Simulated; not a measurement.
# How long does CCSD(T) take for InGaH3F?

InGaH3F (SMILES [F][In+][GaH3-]) has 6 atoms, and is taken here as neutral and with spin multiplicity 1. A run at the CCSD(T)/def2-TZVP level (147 basis functions) needed 2.7 min, on 1 thread of an Arm Neoverse N1. Every run below took under five minutes.

Neighbour distances: In–Ga 2.92 Å, In–F 1.98 Å, Ga–H 1.58 Å. Single points, run with an electronic-structure code. Settings: core potential. Each one ran with 1 thread of an Arm Neoverse N1.

| Method | Basis | Energy (hartree) | Correlation energy (hartree) | HOMO–LUMO gap (eV) | Dipole (D) | Wall time | Notes |
| --- | --- | --- | --- | --- | --- | --- | --- |
| PBE0 | def2-TZVPD (177 functions) | −2216.36365 | – | 6.32 | 1.17 | 21 s | also forces |
| CCSD(T) | def2-TZVP (147 functions) | −2214.51514 | −0.79664 | – | – | 2.7 min | 14 frozen orbitals |

No cost ratio is given, since the runs differ in settings.

Another geometry was used too. Neighbour distances: In–Ga 3.05 Å, In–F 2.01 Å, Ga–H 1.57 Å. Single point, run with an electronic-structure code. Settings: def2-SVP (87 functions); no search from other starts; core potential. r²SCAN-D4 took 5.1 s on 1 thread of an Arm Neoverse N1. Result: energy −2216.34226 hartree, HOMO–LUMO gap 3.75 eV.

The CCSD(T)/def2-TZVP run was launched with `dft run input.yaml --threads 1 --pin off --max-ram 2610MiB --events-out events.jsonl --progress --plain --runs-dir runs`.

Each time is the wall time of a single run on a host shared with other jobs, which makes it rough. The program was a development build of December 2026, and later builds may differ in speed. Unless noted, its times include a search for a lower state from other starts. Results belong to these settings; their convergence is not shown here.
